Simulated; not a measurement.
# The cost of calculations on Zr2CBi

The system is a crystal of composition Zr2CBi. A run at the r²SCAN level (8 atoms, 12×12×4 k mesh) finished in 22 s, on 2 threads of an Intel Xeon 6975P-C (Granite Rapids).

Cell: 8 atoms, space group P6_3/mmc, edges of 3.430, 3.430 and 14.344 Å, angles of 90°, 90° and 120°, 18.27 Å³ per atom. Single points with forces, stress and bands on a path, run with an electronic-structure code. Settings: a 12×12×4 k mesh; no spin polarisation. Each one ran with 2 threads of an Intel Xeon 6975P-C (Granite Rapids).
- PBEsol (plane waves to 420 eV with PAW): 11 s; no gap, pressure 0.0 GPa, largest force 0.001 eV/Å
- r²SCAN (plane waves to 500 eV with PAW): 22 s; no gap, pressure 4.2 GPa, largest force 0.158 eV/Å

No ratio is drawn from the two times, since the runs differ in settings.

The r²SCAN run was launched with `dft run input.yaml --threads 2 --pin off --max-ram 5120MiB --backend cpu --events-out ev --progress --plain --runs-dir out`.

Times are wall-clock times, each measured once on a shared host, where other jobs can slow it. The program was a development build of December 2026, and later builds may differ in speed. The results hold for the settings shown, and need not be converged.
